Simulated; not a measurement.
# What PBE and CCSD(T) cost for C2H4BN

C2H4BN has 8 atoms, and is taken here with a charge of +1 and with spin multiplicity 2. A run at the CCSD(T)/def2-TZVPP level (180 basis functions) needed 8.3 min, on 2 threads of an Arm Neoverse V2. Every run below took under ten minutes.

Neighbour distances include: C–N 1.20 Å, B–N 1.38 Å, C–C 1.31 Å, C–H 1.08 Å. Single points, computed with an electronic-structure code. Settings: unrestricted. Hardware for each run: 2 threads of an Arm Neoverse V2.

| Method | Basis | Energy (hartree) | Correlation energy (hartree) | Wall time | Notes |
| --- | --- | --- | --- | --- | --- |
| PBE-D4 | def2-TZVPP (180 functions) | −157.70508 | – | 2.9 s |  |
| r²SCAN-D4 | def2-TZVPP (180 functions) | −157.82150 | – | 6.0 s |  |
| B3LYP-D4 | def2-TZVPP (180 functions) | −157.93216 | – | 3.2 s |  |
| PBE0-D4 | def2-TZVPP (180 functions) | −157.71675 | – | 2.8 s |  |
| ωB97M-V | def2-TZVPP (180 functions) | −157.84086 | – | 12 s |  |
| B2PLYP | def2-TZVPP (180 functions) | −157.77701 | – | 6.5 s | 4 frozen orbitals |
| MP2 | def2-QZVPP (348 functions) | −157.53749 | −0.58703 | 35 s | 4 frozen orbitals |
| CCSD(T) | def2-TZVPP (180 functions) | −157.55718 | −0.61367 | 8.3 min | 4 frozen orbitals |

No ratio to PBE-D4/def2-TZVPP is drawn for the higher levels, because of different settings or searches for a lower state.

The CCSD(T)/def2-TZVPP run was launched with `dft run in.yaml --threads 2 --pin off --events-out ev --progress --plain --max-ram 4352MiB`.

Each time is the wall time of a single run on a shared host, where other jobs can slow it. The program was a development build of December 2026, and later builds may differ in speed. Unless noted, its times include a search for a lower state from other starts. The results hold for the settings shown, and need not be converged.
